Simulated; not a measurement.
# Rb8Cl8 at 5 levels of theory: results, times and hardware

Rb8Cl8 has 16 atoms, and is taken here as neutral and with spin multiplicity 1. A run at the RPA@PBE/def2-SVP level (336 basis functions) finished in 17 s, on 4 threads of an AMD EPYC 9R45 (Zen 5), building on an earlier run.

Neighbour distances: Rb–Rb 4.43 to 4.62 Å, Rb–Cl 3.13 to 3.25 Å. Single points, computed with an electronic-structure code. Settings: def2-SVP (336 functions); no search from other starts; core potential; started from an earlier run. Hardware for each run: 4 threads of an AMD EPYC 9R45 (Zen 5).

| Method | Energy (hartree) | Correlation energy (hartree) | HOMO–LUMO gap (eV) | Wall time | Notes |
| --- | --- | --- | --- | --- | --- |
| PBE-D4 | −3872.78129 | – | 4.28 | 8.0 s | also forces |
| r²SCAN-D4 | −3874.23141 | – | 5.12 | 16 s |  |
| PBE0-D4 | −3873.11105 | – | 6.10 | 14 s | also forces |
| MP2 | −3867.93213 | −1.54171 | – | 10 s | 40 frozen orbitals |
| RPA@PBE | −3868.77719 | −2.46495 | – | 17 s | 40 frozen orbitals |

No ratio to PBE-D4 is drawn for the higher levels, because of different settings or a start from an earlier run.

The RPA@PBE run was launched with `dft run in.yaml --threads 4 --pin off --events-out ev --progress --plain --max-ram 6963MiB`.

Each time is the wall time of a single run on a host shared with other jobs, which makes it rough. The times of the program are those of a development build of December 2026. The results hold for the settings shown, and need not be converged.
